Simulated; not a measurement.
# Timings for C3H6OSi: BLYP, CCSD(T) and more

C3H6OSi (SMILES O=C1CC[SiH2]1) has 11 atoms, and is taken here as neutral and with spin multiplicity 1. A run at the CCSD(T)/def2-TZVPP level (250 basis functions) needed 62 s, on 4 threads of a virtual AMD Turin. Every run below took under five minutes.

Neighbour distances include: Si–C 1.90 to 1.95 Å, C–O 1.19 Å, C–C 1.54 to 1.55 Å, Si–H 1.49 Å. Single points, run with an electronic-structure code. Each one ran with 4 threads of a virtual AMD Turin.

| Method | Basis | Energy (hartree) | Correlation energy (hartree) | HOMO–LUMO gap (eV) | Dipole (D) | Wall time | Notes |
| --- | --- | --- | --- | --- | --- | --- | --- |
| BLYP-D4 | def2-TZVPP (250 functions) | −482.64110 | – | 2.89 | – | 1.5 s |  |
| revPBE-D4 | def2-TZVPP (250 functions) | −482.60629 | – | 2.86 | – | 1.4 s |  |
| B97M-V | def2-TZVPP (250 functions) | −482.60071 | – | 3.42 | – | 4.8 s |  |
| r²SCAN-D4 | def2-TZVPP (250 functions) | −482.55972 | – | 3.25 | 2.74 | 3.1 s | also forces |
| CAM-B3LYP-D4 | def2-TZVPP (250 functions) | −482.61269 | – | 7.83 | – | 2.0 s |  |
| HSE06-D4 | def2-TZVPP (250 functions) | −482.33757 | – | 4.45 | – | 2.1 s |  |
| PBE0-D4 | def2-TZVPP (250 functions) | −482.35497 | – | 5.24 | – | 1.9 s |  |
| B2PLYP | def2-TZVPP (250 functions) | −482.41424 | – | – | – | 3.6 s | 9 frozen orbitals |
| MP2 | def2-QZVPP (478 functions) | −481.85484 | −0.89837 | – | – | 18 s | 9 frozen orbitals |
| RPA@PBE | def2-TZVPP (250 functions) | −482.26435 | −1.38704 | – | – | 4.1 s | 9 frozen orbitals |
| CCSD(T) | def2-TZVPP (250 functions) | −481.85603 | −0.91711 | – | – | 62 s | 9 frozen orbitals |

With matching settings and hardware, B2PLYP/def2-TZVPP took about 2.4 times as long as BLYP-D4/def2-TZVPP, RPA@PBE/def2-TZVPP about 2.8 times and CCSD(T)/def2-TZVPP about 42 times. No ratio to BLYP-D4/def2-TZVPP is drawn for r²SCAN-D4/def2-TZVPP or MP2/def2-QZVPP, since the runs differ in settings.

Each time is the wall time of a single run on a host shared with other jobs, which makes it rough. The program was a development build of December 2026, and later builds may differ in speed. Unless noted, its times include a search for a lower state from other starts. The results hold for the settings shown, and need not be converged.
